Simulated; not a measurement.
# CaSi47O95: results and run times by method

The system is a supercell of composition CaSi47O95 with a charge of +1 per cell. A run at the r²SCAN level (143 atoms, 1×1×1 k mesh) finished in 20 s, on one NVIDIA H100 GPU and 4 threads of an AMD EPYC 7R13 (Zen 3).

Cell: 143 atoms, edges of 11.362, 14.372 and 14.189 Å, angles of 90°, 90° and 108.4°, 15.37 Å³ per atom. Single points with forces, run with an electronic-structure code. Settings: a 1×1×1 k mesh; spin-polarised; total moment held. Each run used one NVIDIA H100 GPU and 4 threads of an AMD EPYC 7R13 (Zen 3).
- PBE (plane waves to 420 eV with PAW (an earlier set); started from an earlier run): 7.6 s; gap 0.15 eV, largest force 0.035 eV/Å, net moment 1.00 μB
- r²SCAN (plane waves to 500 eV with PAW (an earlier set)): 20 s; gap 0.21 eV, largest force 0.606 eV/Å, net moment 1.00 μB

No cost ratio is given, since the runs differ in settings.

Times are wall-clock times, each measured once on a host shared with other jobs, which makes it rough. Other jobs may have used the GPU too. The program was a development build of December 2026, and later builds may differ in speed. With spin, its times can include a search for a lower state. Gaps lie between the cell's highest filled and lowest empty level on the k mesh. Results belong to these settings; their convergence is not shown here.
